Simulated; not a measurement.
# GaSi53H: results and run times by method

The system is a supercell of composition GaSi53H with a charge of −1 per cell. A run at the HSE06 level (55 atoms, 1×1×1 shifted k mesh) finished in 51 s, on one NVIDIA H100 GPU and 2 threads of an AMD EPYC 7R13 (Zen 3), building on an earlier run.

Cell: 55 atoms, edges of 11.603 Å, angles of 60°, 20.08 Å³ per atom. Single points with forces, computed with an electronic-structure code. Settings: spin-polarised; total moment held. Each one ran with one NVIDIA H100 GPU and 2 threads of an AMD EPYC 7R13 (Zen 3).
- PBE (plane waves to 420 eV with PAW (an earlier set); 2×2×2 shifted mesh; started from an earlier run; also populations, field gradients and analysis of states): 24 s; gap 0.02 eV, largest force 0.026 eV/Å, net moment 1.00 μB
- r²SCAN (plane waves to 500 eV with PAW (an earlier set); 2×2×2 shifted mesh): 9.3 s; gap 0.03 eV, largest force 0.151 eV/Å, net moment 1.00 μB
- HSE06 (plane waves to 420 eV with PAW (an earlier set); 1×1×1 shifted mesh; started from an earlier run; also populations, field gradients and analysis of states): 51 s; largest force 0.331 eV/Å

No ratio to PBE is drawn for r²SCAN or HSE06, since the runs differ in settings. At one k point in this cell, the results of HSE06 may be off.

Times are wall-clock times, each measured once on a shared host, where other jobs can slow it. Other jobs may have used the GPU too. The program was a development build of December 2026, and later builds may differ in speed. With spin, its times can include a search for a lower state. Gaps lie between the cell's highest filled and lowest empty level on the k mesh. The results hold for the settings shown, and need not be converged.
